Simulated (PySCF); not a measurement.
# Timings for C2H12OSi3: mPW1PW91 and PBE0

C2H12OSi3 (SMILES COC[SiH]([SiH3])[SiH3]) has 18 atoms, and is taken here as neutral and with spin multiplicity 1. An NMR calculation at the PBE0/pcSseg-1 level (183 basis functions) needed 28 s in PySCF, on 1 thread of an Arm Neoverse V2. Every run below took under a minute.

Neighbour distances include: Si–Si 2.34 to 2.35 Å, Si–C 1.91 Å, C–O 1.40 Å, Si–H 1.49 to 1.50 Å. NMR calculations, computed with PySCF 2.14.0 (with in-house routines). Settings: pcSseg-1 (183 functions); density fitting. Each run used 1 thread of an Arm Neoverse V2.
- PBE0 (also field gradients): 28 s; mean C shielding 122.0 ppm, mean H shielding 27.84 ppm, HOMO–LUMO gap 7.60 eV
- mPW1PW91: 25 s; mean C shielding 121.3 ppm, mean H shielding 27.91 ppm, HOMO–LUMO gap 7.66 eV

No ratio is drawn from the two times, since the runs differ in settings.

Each time is the wall time of a single run on a shared host, where other jobs can slow it. Results belong to these settings; their convergence is not shown here.
